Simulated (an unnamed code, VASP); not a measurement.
# Pt12 at 3 levels of theory: results, times and hardware

The system is a slab of composition Pt12. A run at the HSE06 level (12 atoms, 4×4×1 k mesh) finished in 57 s in the unnamed code, on 8 threads of an Intel Xeon 6975P-C (Granite Rapids).

Cell: 12 atoms, edges of 5.549, 5.549 and 20.531 Å, angles of 90°, 90° and 60°. Single point with forces, computed with the unnamed code. Settings: plane waves to 420 eV with PAW; a 4×4×1 k mesh; no spin polarisation. HSE06 took 57 s on 8 threads of an Intel Xeon 6975P-C (Granite Rapids). Result: no gap, largest force 0.136 eV/Å.

Another structure of this composition: 12 atoms, edges of 5.739, 5.739 and 24.809 Å, angles of 90°, 90° and 120°. Single point with forces, run with the unnamed code. Settings: plane waves to 500 eV with PAW (an earlier set); a 9×9×1 k mesh; no spin polarisation. r²SCAN took 6.4 s on one NVIDIA H100 GPU and 2 threads of an AMD EPYC 7R13 (Zen 3). Result: no gap, largest force 0.910 eV/Å.

The forces show that the atoms are well away from equilibrium.

Cell: 12 atoms, edges of 5.549, 5.549 and 20.531 Å, angles of 90°, 90° and 60°. Single point with forces and stress, computed with VASP 6.6.1. Settings: plane waves to 400 eV with PAW (Pt); a 4×4×1 k mesh; no spin polarisation; PBE with 1 MPI rank on an Intel Xeon. Result: no gap, largest force 0.028 eV/Å.

The HSE06 run was launched with `dft run input.yaml --threads 8 --pin off --max-ram 15360MiB --backend cpu --events-out ev --progress --plain --runs-dir out`.

Each time is the wall time of a single run on a host shared with other jobs, which makes it rough. Other jobs may have used the GPU too. The unnamed code was a development build of December 2026, and later builds may differ in speed. Results belong to these settings; their convergence is not shown here.
